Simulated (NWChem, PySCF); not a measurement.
C2H7FOSi2: results and run times by method

C2H7FOSi2 (SMILES C=C[SiH](F)O[SiH3]) has 13 atoms, and is taken here as neutral and with spin multiplicity 1.

Neighbour distances include: Si–F 1.61 Å, Si–O 1.61 to 1.62 Å, Si–C 1.88 Å, C–C 1.32 Å. TDDFT calculations with polarisability, computed with PySCF 2.14.0 (with in-house routines). Settings: density fitting. Each one ran with 1 thread of an Arm Neoverse V1.

Method  Basis                         Lowest singlet excitation (eV)  HOMO–LUMO gap (eV)  Notes
LDA     ANO-RCC-VDZP (127 functions)  5.55                            5.38                1 singlet and 5 triplets; Tamm–Dancoff
PBE0    def2-SVPD (190 functions)     6.37                            7.63                1 singlet; Tamm–Dancoff

Another geometry was used too. Neighbour distances include: Si–F 1.60 Å, Si–O 1.62 to 1.64 Å, Si–C 1.84 Å, C–C 1.33 Å. Single points with forces, computed with NWChem 7.3.0.

Method  Basis                     Energy (hartree)  HOMO–LUMO gap (eV)  Dipole (D)  Wall time  Hardware
SVWN5   pcseg-1 (127 functions)   −830.28375        5.39                1.62        35 s       1 thread, AMD EPYC 7R13 (Zen 3)
HF      def2-SVP (127 functions)  −831.73765        14.10               1.79        32 s       1 thread, AMD EPYC 9R14 (Zen 4)
PBE0    def2-SVP (127 functions)  −833.69266        –                   –           37 s       1 thread, AMD EPYC 9R14 (Zen 4)

No ratio to SVWN5/pcseg-1 is drawn for PBE0/def2-SVP, since the runs differ in hardware and settings.

The PBE0/def2-SVP run was launched with:
    nwchem c2h7fosi2.nw > c2h7fosi2.out

Times are wall-clock times, each measured once on a host shared with other jobs, which makes it rough. Results belong to these settings; their convergence is not shown here.
